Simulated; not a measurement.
# C4H6N2Se: results and run times by method

C4H6N2Se (SMILES C[Se]c1cnc[nH]1) has 13 atoms, and is taken here as neutral and with spin multiplicity 1. A run at the CCSD(T)/def2-SVP level (146 basis functions) took 40 s, on 4 threads of an Arm Neoverse V1. Every run below took under a minute.

Neighbour distances include: C–Se 1.88 to 1.95 Å, C–N 1.31 to 1.38 Å, C–C 1.38 Å, N–H 1.01 Å. Single points, run with an electronic-structure code. Hardware for each run: 4 threads of an Arm Neoverse V1.

| Method | Basis | Energy (hartree) | Correlation energy (hartree) | Wall time | Notes |
| --- | --- | --- | --- | --- | --- |
| MP2 | def2-TZVPP (318 functions) | −2665.11613 | −1.32724 | 9.9 s | 15 frozen orbitals |
| CCSD(T) | def2-SVP (146 functions) | −2664.36671 | −1.17353 | 40 s | 15 frozen orbitals |

No ratio is drawn from the two times, since the runs differ in settings.

Another geometry was used too. Neighbour distances include: C–Se 1.89 to 1.95 Å, C–N 1.30 to 1.37 Å, C–C 1.37 Å, N–H 1.01 Å. Single point, computed with an electronic-structure code. Settings: def2-SVP (146 functions); no search from other starts. r²SCAN-D4 took 2.1 s on 4 threads of an Arm Neoverse V1. Result: energy −2666.43709 hartree.

The CCSD(T)/def2-SVP run was launched with `dft run input.yaml --threads 4 --pin off --max-ram 7830MiB --events-out events.jsonl --progress --plain --runs-dir runs`.

Each time is the wall time of a single run on a shared host, where other jobs can slow it. The program was a development build of December 2026, and later builds may differ in speed. Unless noted, its times include a search for a lower state from other starts. The results hold for the settings shown, and need not be converged.
